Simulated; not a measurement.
# AmN2: results and run times by method

The system is a crystal of composition AmN2. A run at the r²SCAN level (3 atoms, 12×12×12 k mesh) took 21 s, on 2 threads of an Arm Neoverse V2.

Cell: 3 atoms, space group Fm-3m, edges of 3.719 Å, angles of 60°, 12.12 Å³ per atom. Single points with forces and stress, computed with an electronic-structure code. Settings: a 12×12×12 k mesh. Each run used 2 threads of an Arm Neoverse V2.
- PBE (plane waves to 420 eV with PAW; no spin polarisation): 1.6 s; no gap, pressure −12.7 GPa
- r²SCAN (plane waves to 500 eV with PAW; spin-polarised; also populations and fields on a grid): 21 s; no gap, pressure 4.1 GPa, net moment 3.00 μB

No ratio is drawn from the two times, since the runs differ in settings.

The r²SCAN run was launched with `dft run input.yaml --threads 2 --pin off --max-ram 3072MiB --backend cpu --events-out ev --progress --plain --runs-dir out`.

Times are wall-clock times, each measured once on a host shared with other jobs, which makes it rough. The program was a development build of December 2026, and later builds may differ in speed. With spin, its times can include a search for a lower state. Some runs may not have reached the lowest state. The results hold for the settings shown, and need not be converged.
